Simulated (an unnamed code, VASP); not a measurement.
# Cu10Cl10: PBEsol and HSE06

The system is a slab of composition Cu10Cl10. A run at the HSE06 level (20 atoms, 4×3×1 k mesh) finished in 28 s in the unnamed code, on one NVIDIA GB300 GPU and 8 threads of an Arm Neoverse V2.

Cell: 20 atoms, edges of 3.740, 5.290 and 29.832 Å, angles of 90°. Single point with forces, populations and analysis of states, computed with the unnamed code. Settings: plane waves to 420 eV with PAW; a 4×3×1 k mesh; no spin polarisation. HSE06 took 28 s on one NVIDIA GB300 GPU and 8 threads of an Arm Neoverse V2. Result: gap 2.50 eV, largest force 0.460 eV/Å.

Cell: 20 atoms, edges of 3.740, 5.290 and 29.832 Å, angles of 90°. Its atoms' positions may differ from those above. Single point with forces and stress, computed with VASP 6.6.1. Settings: plane waves to 520 eV with PAW (Cl, Cu); a 6×4×1 k mesh; no spin polarisation. Result: gap 0.87 eV, largest force 0.029 eV/Å.

The HSE06 run was launched with `dft run in.yaml --threads 8 --pin off --max-ram 118750MiB --runs-dir r --events-out ev --progress --plain --backend cuda --devices 0,`.

Each time is the wall time of a single run on a shared host, where other jobs can slow it. Other jobs may have used the GPU too. The times of the unnamed code are those of a development build of December 2026. Gaps lie between the cell's highest filled and lowest empty level on the k mesh. Results belong to these settings; their convergence is not shown here.
